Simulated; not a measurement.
# Timings for PbGe3S4: PBE and r²SCAN

The system is a crystal of composition PbGe3S4. A run at the r²SCAN level (8 atoms, 6×6×6 k mesh) finished in 18 s, on 2 threads of an Arm Neoverse V2. Every run below took under a minute.

Cell: 8 atoms, space group I4/mmm, edges of 6.812 Å, angles of 131.6°, 131.6° and 70.9°, 21.64 Å³ per atom. Single points with forces, stress and bands on a path, run with an electronic-structure code. Settings: a 6×6×6 k mesh; no spin polarisation. Each one ran with 2 threads of an Arm Neoverse V2.

| Method | Basis | Gap (eV) | Pressure (GPa) | Largest force (eV/Å) | Wall time |
| --- | --- | --- | --- | --- | --- |
| PBE | PAW, 420 eV | none | 1.2 | 0.013 | 8.0 s |
| r²SCAN | PAW, 500 eV | none | 0.0 | 0.002 | 18 s |

No ratio is drawn from the two times, since the runs differ in settings.

The r²SCAN run was launched with `dft run input.yaml --threads 2 --pin off --max-ram 3686MiB --backend cpu --events-out ev --progress --plain --runs-dir out`.

Times are wall-clock times, each measured once on a shared host, where other jobs can slow it. The program was a development build of December 2026, and later builds may differ in speed. The results hold for the settings shown, and need not be converged.
